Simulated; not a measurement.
What PBE and RPA@PBE cost for In5N6

In5N6 has 11 atoms, and is taken here as neutral and with spin multiplicity 2. A run at the RPA@PBE/def2-SVP level (214 basis functions) needed 37 s, on 4 threads of an Arm Neoverse V1, building on an earlier run. Every run below took under a minute.

Neighbour distances: In–In 2.98 to 3.13 Å, In–N 1.99 to 2.17 Å. Single points, run with an electronic-structure code. Settings: unrestricted; no search from other starts. Hardware for each run: 4 threads of an Arm Neoverse V1.

Method     Basis                     Energy (hartree)  Correlation energy (hartree)  Dipole (D)  Wall time  Notes
PBE-D4     def2-SVP (214 functions)  −1278.30423       –                             –           17 s       core potential; started from an earlier run
revPBE-D4  def2-SVP (214 functions)  −1278.82997       –                             –           18 s       core potential; started from an earlier run
r²SCAN-D4  def2-SVP (214 functions)  −1278.79416       –                             2.04        51 s       core potential; started from an earlier run; also forces
HF         STO-3G (165 functions)    −28736.78751      –                             –           51 s
BHLYP-D4   def2-SVP (214 functions)  −1277.97033       –                             –           43 s       core potential; started from an earlier run
PBE0-D4    def2-SVP (214 functions)  −1278.21668       –                             –           37 s       core potential; started from an earlier run
MP2        def2-SVP (214 functions)  −1273.39567       −1.32673                      –           39 s       26 frozen orbitals; core potential; started from an earlier run
RPA@PBE    def2-SVP (214 functions)  −1274.06436       −2.32724                      –           37 s       26 frozen orbitals; core potential; started from an earlier run

No ratio to PBE-D4/def2-SVP is drawn for the higher levels, because of different settings or a start from an earlier run. ⟨S²⟩ of the unrestricted determinant reaches 4.05, against 0.75 for a pure spin state.

The RPA@PBE/def2-SVP run was launched with:
    dft run in.yaml --threads 4 --pin off --events-out ev --progress --plain --max-ram 6963MiB

Each time is the wall time of a single run on a host shared with other jobs, which makes it rough. The program was a development build of December 2026, and later builds may differ in speed. Results belong to these settings; their convergence is not shown here.
